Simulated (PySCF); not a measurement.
# Timings for C4H8N: OPBE, PBE0 and more

C4H8N (SMILES CCCC#[NH+]) has 13 atoms, and is taken here with a charge of +1 and with spin multiplicity 1. A run at the PBE0-D3(BJ)/def2-TZVP level (203 basis functions) needed 6.6 s in PySCF, on 1 thread of an Intel Xeon Platinum 8581C (Emerald Rapids).

Neighbour distances: C–N 1.15 Å, C–C 1.43 to 1.55 Å, N–H 1.02 Å, C–H 1.10 to 1.11 Å. Single points, computed with PySCF 2.14.0 (with in-house routines). Settings: def2-TZVP (203 functions); density fitting. Each one ran with 1 thread of an Intel Xeon Platinum 8581C (Emerald Rapids).

| Method | Energy (hartree) | HOMO–LUMO gap (eV) | Wall time |
| --- | --- | --- | --- |
| OPBE | −211.68820 | 5.16 | 15 s |
| BHandHLYP | −211.64258 | 10.27 | 7.5 s |
| PBE0-D3(BJ) | −211.52398 | 7.62 | 6.6 s |

At the same numerical settings on the same kind of machine, PBE0-D3(BJ) took about 0.44 times as long as OPBE. A ratio under one can come from fewer iterations or a quieter host.

Times are wall-clock times, each measured once on a host shared with other jobs, which makes it rough. Results belong to these settings; their convergence is not shown here.
